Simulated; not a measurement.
# LaTi35O72: results and run times by method

The system is a supercell of composition LaTi35O72 with a charge of −1 per cell. A run at the HSE06 level (108 atoms, 1×1×1 k mesh) finished in 19 s, on one NVIDIA H100 GPU and 4 threads of an AMD EPYC 7R13 (Zen 3), building on an earlier run.

Cell: 108 atoms, edges of 11.396, 11.396 and 11.091 Å, angles of 110°, 110° and 90°, 11.67 Å³ per atom. Single points with forces, computed with an electronic-structure code. Settings: a 1×1×1 k mesh; no spin polarisation. Hardware for each run: one NVIDIA H100 GPU and 4 threads of an AMD EPYC 7R13 (Zen 3).

| Method | Basis | Gap (eV) | Largest force (eV/Å) | Wall time | Notes |
| --- | --- | --- | --- | --- | --- |
| PBE | PAW (an earlier set), 420 eV | 2.22 | 0.032 | 3.9 s | started from an earlier run |
| r²SCAN | PAW (an earlier set), 500 eV | 2.58 | 0.249 | 3.8 s |  |
| HSE06 | PAW (an earlier set), 420 eV | 3.68 | 0.485 | 19 s | started from an earlier run; also populations and analysis of states |

No ratio to PBE is drawn for r²SCAN or HSE06, since the runs differ in settings. The gap is 1.46 eV wider with HSE06 than with PBE.

Another structure of this composition, at the start: 108 atoms, edges of 11.311, 11.311 and 9.548 Å, angles of 90°, 11.31 Å³ per atom. Relaxation of the atoms, run with an electronic-structure code. Further output: populations and analysis of states. Settings: plane waves to 420 eV with PAW; a 1×1×1 shifted k mesh; no spin polarisation; symmetry off. HSE06 took 90 s on one NVIDIA GB200 GPU and 8 threads of an Arm Neoverse V2. Result: gap 4.03 eV.

The HSE06 (relaxation) run was launched with `dft run in.yaml --threads 8 --pin off --max-ram 118750MiB --runs-dir r --events-out ev --progress --plain --backend cuda --devices 0, --max-vram 170GiB`.

Each time is the wall time of a single run on a shared host, where other jobs can slow it. Other jobs may have used the GPU too. The program was a development build of December 2026, and later builds may differ in speed. Gaps lie between the cell's highest filled and lowest empty level on the k mesh. The results hold for the settings shown, and need not be converged.
